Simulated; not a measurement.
# Timings for In2H6O6: PBE, CCSD(T) and more

In2H6O6 has 14 atoms, and is taken here as neutral and with spin multiplicity 1. A run at the CCSD(T)/def2-SVP level (166 basis functions) needed 45 s, on 4 threads of an AMD EPYC 9R45 (Zen 5), building on an earlier run. Every run below took under a minute.

Neighbour distances: In–O 1.96 to 2.35 Å, O–O 1.41 to 1.43 Å, In–H 1.70 to 1.79 Å, O–H 0.96 to 1.06 Å. Single points, computed with an electronic-structure code. Settings: no search from other starts; core potential; started from an earlier run. Each run used 4 threads of an AMD EPYC 9R45 (Zen 5).

| Method | Basis | Energy (hartree) | Correlation energy (hartree) | HOMO–LUMO gap (eV) | Dipole (D) | Wall time | Notes |
| --- | --- | --- | --- | --- | --- | --- | --- |
| PBE-D4 | def2-TZVP (322 functions) | −834.85345 | – | 3.72 | 0.80 | 2.2 s | also forces |
| r²SCAN-D4 | def2-TZVP (322 functions) | −835.22717 | – | 4.29 | – | 2.8 s |  |
| HF | def2-TZVP (322 functions) | −831.10256 | – | 13.44 | – | 2.5 s |  |
| PBE0-D4 | def2-TZVP (322 functions) | −834.81407 | – | 6.32 | – | 3.2 s |  |
| ωB97X-V | def2-TZVP (322 functions) | −835.09308 | – | 10.85 | – | 7.5 s |  |
| CCSD(T) | def2-SVP (166 functions) | −831.93262 | −1.42160 | – | – | 45 s | 14 frozen orbitals |

No ratio to PBE-D4/def2-TZVP is drawn for the higher levels, since the runs differ in settings.

The CCSD(T)/def2-SVP run was launched with `dft run in.yaml --threads 4 --pin off --events-out ev --progress --plain --max-ram 4787MiB`.

Times are wall-clock times, each measured once on a shared host, where other jobs can slow it. The program was a development build of December 2026, and later builds may differ in speed. Results belong to these settings; their convergence is not shown here.
